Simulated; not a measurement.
Timings for B8: PBE, CCSD(T) and more

B8 has 8 atoms, and is taken here with a charge of +1 and with spin multiplicity 2. A run at the CCSD(T)/def2-SVP level (112 basis functions) finished in 17 s, on 4 threads of an Intel Xeon Platinum 8488C (Sapphire Rapids), building on an earlier run. Every run below took under a minute.

Neighbour distances: B–B 1.54 to 1.79 Å. Single points, computed with an electronic-structure code. Settings: unrestricted; no search from other starts; started from an earlier run. Each one ran with 4 threads of an Intel Xeon Platinum 8488C (Sapphire Rapids).

Method        Basis                      Energy (hartree)  Correlation energy (hartree)  Wall time  Notes
BLYP-D4       def2-TZVP (248 functions)  −198.18376        –                             3.5 s
PBE-D4        def2-TZVP (248 functions)  −197.95104        –                             3.1 s      also forces
r²SCAN-D4     def2-TZVP (248 functions)  −198.12417        –                             4.9 s
CAM-B3LYP-D4  def2-TZVP (248 functions)  −198.05599        –                             11 s
PBE0-D4       def2-TZVP (248 functions)  −197.96361        –                             4.9 s
B2PLYP        def2-TZVP (248 functions)  −198.02582        –                             7.5 s      8 frozen orbitals
MP2           def2-TZVP (248 functions)  −197.55540        −0.67966                      27 s       8 frozen orbitals
CCSD(T)       def2-SVP (112 functions)   −197.35481        −0.69214                      17 s       8 frozen orbitals

No ratio to PBE-D4/def2-TZVP is drawn for the higher levels, since the runs differ in settings. ⟨S²⟩ of the unrestricted determinant reaches 1.58, against 0.75 for a pure spin state. The T1 diagnostic reaches 0.068, so coupled cluster is less dependable here than usual.

The CCSD(T)/def2-SVP run was launched with:
    dft run in.yaml --threads 4 --pin off --events-out ev --progress --plain --max-ram 4787MiB

Times are wall-clock times, each measured once on a shared host, where other jobs can slow it. The program was a development build of December 2026, and later builds may differ in speed. Results belong to these settings; their convergence is not shown here.
